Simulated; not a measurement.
# What HF and r²SCAN cost for GePNH6F

GePNH6F (SMILES [NH3+][GeH-][PH2+]F) has 10 atoms, and is taken here with a charge of +1 and with spin multiplicity 1. A run at the r²SCAN-D4/def2-SVP level (108 basis functions) took 0.96 s, on 2 threads of an Intel Xeon 6975P-C (Granite Rapids). Every run below took under ten seconds.

Neighbour distances include: Ge–P 2.60 Å, Ge–N 2.18 Å, P–F 1.62 Å, Ge–H 1.61 Å. Single points, computed with an electronic-structure code. Each one ran with 2 threads of an Intel Xeon 6975P-C (Granite Rapids).
- r²SCAN-D4 (def2-SVP, 108 functions; no search from other starts): 0.96 s; energy −2575.72471 hartree, HOMO–LUMO gap 3.53 eV
- HF (STO-3G, 43 functions): 0.16 s; energy −2543.75794 hartree

No cost ratio is given, since the runs differ in settings.

The r²SCAN-D4/def2-SVP run was launched with `dft run input.yaml --threads 2 --pin off --max-ram 4350MiB --events-out events.jsonl --progress --plain --runs-dir runs`.

Times are wall-clock times, each measured once on a shared host, where other jobs can slow it. The program was a development build of December 2026, and later builds may differ in speed. Unless noted, its times include a search for a lower state from other starts. Results belong to these settings; their convergence is not shown here.
